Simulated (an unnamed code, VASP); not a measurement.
# AgAl14: results and run times by method

The system is a slab of composition AgAl14. A relaxation of the atoms at the r²SCAN level (15 atoms, 6×6×1 k mesh) finished in 22 s in the unnamed code, on 4 threads of an Intel Xeon Platinum 8488C (Sapphire Rapids).

Starting cell: 15 atoms, edges of 4.888, 4.888 and 21.217 Å, angles of 90°, 90° and 120°. Relaxation of the atoms, computed with the unnamed code. Settings: plane waves to 500 eV with PAW (an earlier set); a 6×6×1 k mesh; no spin polarisation. r²SCAN took 22 s on 4 threads of an Intel Xeon Platinum 8488C (Sapphire Rapids). Result: no gap.

Another structure of this composition, at the start: 15 atoms, edges of 4.949, 4.949 and 21.332 Å, angles of 90°, 90° and 120°. Relaxation of the atoms, run with VASP 6.6.1. Settings: plane waves to 450 eV with PAW (Ag, Al); a 9×9×1 k mesh; no spin polarisation. PBE result: no gap.

The r²SCAN run was launched with `dft run input.yaml --threads 4 --pin off --max-ram 10240MiB --backend cpu --events-out ev --progress --plain --runs-dir out`.

Each time is the wall time of a single run on a shared host, where other jobs can slow it. The unnamed code was a development build of December 2026, and later builds may differ in speed. The results hold for the settings shown, and need not be converged.
